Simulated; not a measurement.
# What PBE and CCSD(T) cost for C2H7N

C2H7N (SMILES C=C.N) has 10 atoms, and is taken here as neutral and with spin multiplicity 1. A run at the CCSD(T)/def2-TZVPPD level (230 basis functions) needed 54 s, on 4 threads of an Arm Neoverse V1. Every run below took under a minute.

Neighbour distances: C–C 1.32 Å, N–H 1.01 Å, C–H 1.09 Å. No bond of normal length joins NH3 and C2H4, which come within 2.49 Å. Single points, run with an electronic-structure code. Each run used 4 threads of an Arm Neoverse V1.

| Method | Basis | Energy (hartree) | Correlation energy (hartree) | HOMO–LUMO gap (eV) | Wall time | Notes |
| --- | --- | --- | --- | --- | --- | --- |
| BLYP-D4 | def2-TZVPPD (230 functions) | −135.14828 | – | – | 1.5 s |  |
| PBE-D4 | def2-TZVPPD (230 functions) | −135.01956 | – | – | 1.3 s |  |
| B97M-V | def2-TZVPPD (230 functions) | −135.19267 | – | – | 5.5 s |  |
| r²SCAN-D4 | def2-TZVPPD (230 functions) | −135.11479 | – | – | 2.5 s |  |
| HF | STO-3G (22 functions) | −132.52901 | – | – | 0.10 s |  |
| B3LYP-D4 | def2-TZVPPD (230 functions) | −135.22172 | – | – | 1.9 s |  |
| PBE0-D4 | def2-TZVPPD (230 functions) | −135.03543 | – | 7.64 | 1.8 s |  |
| ωB97M-V | def2-TZVPPD (230 functions) | −135.12340 | – | – | 5.5 s |  |
| B2PLYP | def2-TZVPPD (230 functions) | −135.08145 | – | – | 3.2 s | 3 frozen orbitals |
| MP2 | def2-QZVPPD (420 functions) | −134.90404 | −0.60916 | – | 14 s | 3 frozen orbitals |
| CCSD(T) | def2-TZVPPD (230 functions) | −134.92209 | −0.63340 | – | 54 s | 3 frozen orbitals |

On like hardware and at like settings, ωB97M-V/def2-TZVPPD took about 4.2 times as long as PBE-D4/def2-TZVPPD, B2PLYP/def2-TZVPPD about 2.4 times and CCSD(T)/def2-TZVPPD about 42 times. No ratio to PBE-D4/def2-TZVPPD is drawn for MP2/def2-QZVPPD, since the runs differ in settings.

The CCSD(T)/def2-TZVPPD run was launched with `dft run in.yaml --threads 4 --pin off --events-out ev --progress --plain --max-ram 9574MiB`.

Times are wall-clock times, each measured once on a host shared with other jobs, which makes it rough. The program was a development build of December 2026, and later builds may differ in speed. Unless noted, its times include a search for a lower state from other starts. The results hold for the settings shown, and need not be converged.
